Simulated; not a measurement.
# What PBEsol and HSE06 cost for Mg3CdO4

The system is a periodic cell of composition Mg3CdO4. A run at the HSE06 level (64 atoms, 1×1×1 k mesh) finished in 4.6 min, on 7 threads of an Arm Neoverse V2.

Cell: 64 atoms, space group P1, edges of 8.730 Å, angles of 90°, 10.39 Å³ per atom. Single point with forces, populations and analysis of states, computed with an electronic-structure code. Settings: plane waves to 420 eV with PAW; a 1×1×1 k mesh; no spin polarisation. HSE06 took 4.6 min on 7 threads of an Arm Neoverse V2. Result: gap 3.38 eV, largest force 0.169 eV/Å.

Starting cell: 64 atoms, space group P1, edges of 8.667 Å, angles of 90°, 10.17 Å³ per atom. Relaxation of the atoms and part of the cell, run with an electronic-structure code. Further output: populations. Settings: plane waves to 420 eV with PAW; a 1×1×1 shifted k mesh; no spin polarisation; symmetry off. PBEsol took 3.7 min on 7 threads of an Arm Neoverse V2. Result: relaxed volume 10.39 Å³/atom, gap 2.92 eV.

A busy host probably lengthened the run of PBEsol.

The HSE06 run was launched with `dft run in.yaml --threads 7 --pin off --max-ram 26600MiB --runs-dir r --events-out ev --progress --plain`.

Each time is the wall time of a single run on a shared host, where other jobs can slow it. The times of the program are those of a development build of December 2026. Gaps are read on the k mesh, which can miss the band edges. The 1×1×1 mesh is coarse, and a denser one would cost more. Results belong to these settings; their convergence is not shown here.
